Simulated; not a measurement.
# What PBEsol and r²SCAN cost for MgGeP2

The system is a crystal of composition MgGeP2. A relaxation of cell and atoms at the r²SCAN+rVV10 level (4 atoms, 8×8×8 k mesh) finished in 44 s, on 2 threads of an Arm Neoverse V2.

Starting cell: 4 atoms, space group R-3m, edges of 6.705 Å, angles of 30.8°, 17.50 Å³ per atom. Relaxation of cell and atoms, computed with an electronic-structure code. Settings: plane waves to 500 eV with PAW; an 8×8×8 k mesh; no spin polarisation. r²SCAN+rVV10 took 44 s on 2 threads of an Arm Neoverse V2. Result: relaxed volume 17.60 Å³/atom, no gap.

Starting cell: 8 atoms, space group P1, edges of 6.919, 13.951 and 6.926 Å, angles of 35.7°, 36.3° and 36.1°, 25.83 Å³ per atom. Relaxation of cell and atoms, run with an electronic-structure code. Settings: plane waves to 420 eV with PAW; a 6×4×6 k mesh; no spin polarisation. PBEsol took 14 min on 2 threads of an Intel Xeon Platinum 8259CL (Cascade Lake). Result: relaxed volume 22.90 Å³/atom, gap 0.32 eV.

The r²SCAN+rVV10 run was launched with `dft run input.yaml --threads 2 --pin off --max-ram 2211MiB --backend cpu --events-out ev --progress --plain --runs-dir out`.

Times are wall-clock times, each measured once on a host shared with other jobs, which makes it rough. The times of the program are those of a development build of December 2026. Gaps are read on the k mesh, which can miss the band edges. Results belong to these settings; their convergence is not shown here.
